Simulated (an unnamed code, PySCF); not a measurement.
# C6H2N4: results and run times by method

C6H2N4 (SMILES N#Cc1ccnc(C#N)n1) has 12 atoms, and is taken here as neutral and with spin multiplicity 1. A run at the CCSD(T)/def2-SVP level (150 basis functions) finished in 92 s in the unnamed code, on 2 threads of an Arm Neoverse V2.

Neighbour distances: C–N 1.14 to 1.33 Å, C–C 1.39 to 1.43 Å, C–H 1.08 Å. NMR calculations, run with PySCF 2.14.0 (with in-house routines). Settings: density fitting. Each run used 1 thread of an Arm Neoverse V1.

| Method | Basis | Mean C shielding (ppm) | Mean H shielding (ppm) | HOMO–LUMO gap (eV) | Notes |
| --- | --- | --- | --- | --- | --- |
| BP86 | 6-31++G** (192 functions) | 67.5 | 23.41 | 3.18 |  |
| PBE0 | pcSseg-1 (180 functions) | 47.1 | 23.20 | 5.63 | also field gradients |

Another geometry was used too. Neighbour distances: C–N 1.16 to 1.33 Å, C–C 1.39 to 1.45 Å, C–H 1.09 to 1.10 Å. Single points, run with the unnamed code. Each one ran with 2 threads of an Arm Neoverse V2.

| Method | Basis | Energy (hartree) | Correlation energy (hartree) | Wall time | Notes |
| --- | --- | --- | --- | --- | --- |
| MP2 | def2-TZVPP (338 functions) | −447.95372 | −1.66064 | 29 s | 10 frozen orbitals |
| CCSD(T) | def2-SVP (150 functions) | −447.23973 | −1.45554 | 92 s | 10 frozen orbitals |

No ratio is drawn from the two times, since the runs differ in settings.

Neighbour distances: C–N 1.14 to 1.33 Å, C–C 1.39 to 1.43 Å, C–H 1.08 Å. Single point, run with the unnamed code. Settings: def2-SVP (150 functions); no search from other starts. r²SCAN-D4 took 3.9 s on 2 threads of an Arm Neoverse V2. Result: energy −448.20246 hartree, HOMO–LUMO gap 3.53 eV.

The CCSD(T)/def2-SVP run was launched with `dft run input.yaml --threads 2 --pin off --max-ram 5220MiB --events-out events.jsonl --progress --plain --runs-dir runs`.

Times are wall-clock times, each measured once on a shared host, where other jobs can slow it. The unnamed code was a development build of December 2026, and later builds may differ in speed. Unless noted, its times include a search for a lower state from other starts. The results hold for the settings shown, and need not be converged.
